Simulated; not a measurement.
# MgAlNH3OF: results and run times by method

MgAlNH3OF has 8 atoms, and is taken here as neutral and with spin multiplicity 1. A run at the CCSD(T)/def2-SVP level (93 basis functions) took 21 s, on 1 thread of an Intel Xeon at 2.5 GHz (Skylake/Cascade Lake).

Neighbour distances include: Mg–Al 2.72 Å, Al–F 1.66 Å, Al–O 1.67 Å, Al–N 1.88 Å. Single points, run with an electronic-structure code. Each one ran with 1 thread of an Intel Xeon at 2.5 GHz (Skylake/Cascade Lake).

| Method | Basis | Energy (hartree) | Correlation energy (hartree) | Wall time | Notes |
| --- | --- | --- | --- | --- | --- |
| MP2 | def2-TZVPP (209 functions) | −673.33371 | −0.99233 | 17 s | 9 frozen orbitals |
| CCSD(T) | def2-SVP (93 functions) | −672.58143 | −0.68914 | 21 s | 9 frozen orbitals |

No cost ratio is given, since the runs differ in settings.

Another geometry was used too. Neighbour distances include: Mg–Al 2.65 Å, Al–F 1.65 Å, Al–O 1.64 Å, Al–N 1.88 Å. Single point, run with an electronic-structure code. Settings: def2-SVP (93 functions); no search from other starts. r²SCAN-D4 took 4.5 s on 1 thread of an Intel Xeon at 2.5 GHz (Skylake/Cascade Lake). Result: energy −673.83554 hartree.

The CCSD(T)/def2-SVP run was launched with `dft run input.yaml --threads 1 --pin off --max-ram 2610MiB --events-out events.jsonl --progress --plain --runs-dir runs`.

Times are wall-clock times, each measured once on a shared host, where other jobs can slow it. The times of the program are those of a development build of December 2026. Unless noted, its times include a search for a lower state from other starts. Results belong to these settings; their convergence is not shown here.
